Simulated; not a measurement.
# SnBr4 at 3 levels of theory: results, times and hardware

The system is a crystal of composition SnBr4. A run at the HSE06 level (5 atoms, 4×4×4 k mesh) finished in 31 min, on 1 thread of an Intel Xeon Platinum 8375C (Ice Lake).

Cell: 5 atoms, space group P-43m, edges of 6.576 Å, angles of 90°, 56.87 Å³ per atom. Single points, run with an electronic-structure code. Settings: a 4×4×4 k mesh; no spin polarisation. Hardware for each run: 1 thread of an Intel Xeon Platinum 8375C (Ice Lake).

| Method | Basis | Gap (eV) | Pressure (GPa) | Largest force (eV/Å) | Wall time | Notes |
| --- | --- | --- | --- | --- | --- | --- |
| PBE | PAW, 420 eV | 2.67 | – | – | 16 s | started from an earlier run; also analysis of states |
| r²SCAN | PAW, 500 eV | 3.15 | −0.7 | 0.286 | 12 s | also forces and stress |
| HSE06 | PAW, 420 eV | 3.92 | −0.7 | 0.377 | 31 min | also forces, stress, bands on a path, DOS, populations and fields on a grid |

No ratio to PBE is drawn for r²SCAN or HSE06, since the runs differ in settings. From PBE to HSE06 the gap goes from 2.67 to 3.92 eV.

The HSE06 run was launched with `dft run input.yaml --threads 1 --pin off --max-ram 2560MiB --backend cpu --events-out ev --progress --plain --runs-dir out`.

Each time is the wall time of a single run on a shared host, where other jobs can slow it. The times of the program are those of a development build of December 2026. Gaps are read on the k mesh, which can miss the band edges. Results belong to these settings; their convergence is not shown here.
